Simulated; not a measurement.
What r²SCAN and CCSD(T) cost for C3H6N2SSi

C3H6N2SSi (SMILES [SiH3]c1nccn1S) has 13 atoms, and is taken here as neutral and with spin multiplicity 1. A run at the CCSD(T)/def2-SVP level (136 basis functions) finished in 38 s, on 2 threads of an Arm Neoverse V2. Every run below took under a minute.

Neighbour distances include: N–S 1.71 Å, Si–C 1.88 Å, C–N 1.32 to 1.38 Å, C–C 1.37 Å. Single points, run with an electronic-structure code. Each one ran with 2 threads of an Arm Neoverse V2.

Method   Basis                       Energy (hartree)  Correlation energy (hartree)  Wall time  Notes
MP2      def2-TZVPP (323 functions)  −913.70435        −1.17604                      17 s       15 frozen orbitals
CCSD(T)  def2-SVP (136 functions)    −913.07309        −1.03996                      38 s       15 frozen orbitals

No ratio is drawn from the two times, since the runs differ in settings.

Another geometry was used too. Neighbour distances include: N–S 1.70 Å, Si–C 1.87 Å, C–N 1.30 to 1.37 Å, C–C 1.36 Å. Single point, run with an electronic-structure code. Settings: def2-SVP (136 functions); no search from other starts. r²SCAN-D4 took 3.9 s on 2 threads of an Arm Neoverse V2. Result: energy −914.52073 hartree, HOMO–LUMO gap 4.84 eV.

The CCSD(T)/def2-SVP run was launched with:
    dft run input.yaml --threads 2 --pin off --max-ram 5220MiB --events-out events.jsonl --progress --plain --runs-dir runs

Each time is the wall time of a single run on a host shared with other jobs, which makes it rough. The times of the program are those of a development build of December 2026. Unless noted, its times include a search for a lower state from other starts. Results belong to these settings; their convergence is not shown here.
